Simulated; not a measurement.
# CHBrF2O at 11 levels of theory: results, times and hardware

CHBrF2O (SMILES OC(F)(F)Br) has 6 atoms, and is taken here as neutral and with spin multiplicity 1. A run at the CCSD(T)/def2-TZVPP level (186 basis functions) finished in 84 s, on 4 threads of an Arm Neoverse V1. Every run below took under five minutes.

Neighbour distances: C–Br 1.93 Å, C–F 1.34 Å, C–O 1.34 Å, O–H 0.97 Å. Single points, run with an electronic-structure code. Each run used 4 threads of an Arm Neoverse V1.

| Method | Basis | Energy (hartree) | Correlation energy (hartree) | HOMO–LUMO gap (eV) | Dipole (D) | Wall time | Notes |
| --- | --- | --- | --- | --- | --- | --- | --- |
| BLYP-D4 | def2-TZVPP (186 functions) | −2887.91281 | – | 5.62 | – | 1.3 s |  |
| revPBE-D4 | def2-TZVPP (186 functions) | −2887.60616 | – | 5.77 | – | 1.3 s |  |
| B97M-V | def2-TZVPP (186 functions) | −2887.35739 | – | 6.56 | – | 4.8 s |  |
| r²SCAN-D4 | def2-TZVPP (186 functions) | −2887.76664 | – | 6.33 | 1.78 | 3.2 s | also forces |
| HSE06-D4 | def2-TZVPP (186 functions) | −2887.30309 | – | 7.39 | – | 2.2 s |  |
| PBE0-D4 | def2-TZVPP (186 functions) | −2887.31166 | – | 8.18 | – | 2.0 s |  |
| r²SCANh-D4 | def2-TZVPP (186 functions) | −2887.74730 | – | 7.22 | – | 3.4 s |  |
| PBE-QIDH | def2-TZVPP (186 functions) | −2886.95773 | – | – | – | 3.9 s | 13 frozen orbitals |
| MP2 | def2-QZVPP (347 functions) | −2886.37249 | −1.56654 | – | – | 15 s | 13 frozen orbitals |
| RPA@PBE | def2-TZVPP (186 functions) | −2886.41556 | −1.74015 | – | – | 3.6 s | 13 frozen orbitals |
| CCSD(T) | def2-TZVPP (186 functions) | −2885.96005 | −1.21709 | – | – | 84 s | 13 frozen orbitals |

With matching settings and hardware, PBE0-D4/def2-TZVPP took about 1.6 times as long as BLYP-D4/def2-TZVPP, PBE-QIDH/def2-TZVPP about 3.1 times and CCSD(T)/def2-TZVPP about 66 times. No ratio to BLYP-D4/def2-TZVPP is drawn for r²SCAN-D4/def2-TZVPP, MP2/def2-QZVPP or RPA@PBE/def2-TZVPP, because of different settings or possibly different loads on the hosts.

The CCSD(T)/def2-TZVPP run was launched with `dft run in.yaml --threads 4 --pin off --events-out ev --progress --plain --max-ram 10444MiB`.

Times are wall-clock times, each measured once on a shared host, where other jobs can slow it. The times of the program are those of a development build of December 2026. Unless noted, its times include a search for a lower state from other starts. Results belong to these settings; their convergence is not shown here.
